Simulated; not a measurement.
What PBE and CCSD(T) cost for CH4ClGaO

CH4ClGaO has 8 atoms, and is taken here as neutral and with spin multiplicity 1. A run at the CCSD(T)/def2-TZVPP level (208 basis functions) needed 92 s, on 4 threads of an Arm Neoverse V1. Every run below took under five minutes.

Neighbour distances include: Ga–Cl 2.17 Å, Ga–C 1.98 Å, C–O 1.41 Å, Ga–H 1.56 Å. Single points, computed with an electronic-structure code. Hardware for each run: 4 threads of an Arm Neoverse V1.

Method     Basis                       Energy (hartree)  Correlation energy (hartree)  HOMO–LUMO gap (eV)  Wall time  Notes
BLYP-D4    def2-TZVPP (208 functions)  −2500.93258       –                             –                   1.8 s
PBE-D4     def2-TZVPP (208 functions)  −2500.27944       –                             –                   1.7 s
B97M-V     def2-TZVPP (208 functions)  −2500.37769       –                             –                   9.0 s
r²SCAN-D4  def2-TZVPP (208 functions)  −2500.78805       –                             –                   4.0 s
HF         STO-3G (41 functions)       −2469.07168       –                             –                   0.15 s
B3LYP-D4   def2-TZVPP (208 functions)  −2500.96757       –                             –                   2.5 s
PBE0-D4    def2-TZVPP (208 functions)  −2500.36065       –                             6.06                2.7 s
ωB97M-V    def2-TZVPP (208 functions)  −2500.71517       –                             –                   7.5 s
PBE-QIDH   def2-TZVPP (208 functions)  −2499.91961       –                             –                   4.4 s      16 frozen orbitals
MP2        def2-QZVPP (393 functions)  −2499.09267       −1.12937                      –                   23 s       16 frozen orbitals
RPA@PBE    def2-TZVPP (208 functions)  −2499.16058       −1.32047                      –                   4.0 s      16 frozen orbitals
CCSD(T)    def2-TZVPP (208 functions)  −2498.79743       −0.89262                      –                   92 s       16 frozen orbitals

At the same numerical settings on the same kind of machine, PBE-QIDH/def2-TZVPP took about 2.6 times as long as PBE-D4/def2-TZVPP, RPA@PBE/def2-TZVPP about 2.3 times and CCSD(T)/def2-TZVPP about 54 times. No ratio to PBE-D4/def2-TZVPP is drawn for MP2/def2-QZVPP, since the runs differ in settings.

The CCSD(T)/def2-TZVPP run was launched with:
    dft run in.yaml --threads 4 --pin off --events-out ev --progress --plain --max-ram 9574MiB

Each time is the wall time of a single run on a shared host, where other jobs can slow it. The times of the program are those of a development build of December 2026. Unless noted, its times include a search for a lower state from other starts. The results hold for the settings shown, and need not be converged.
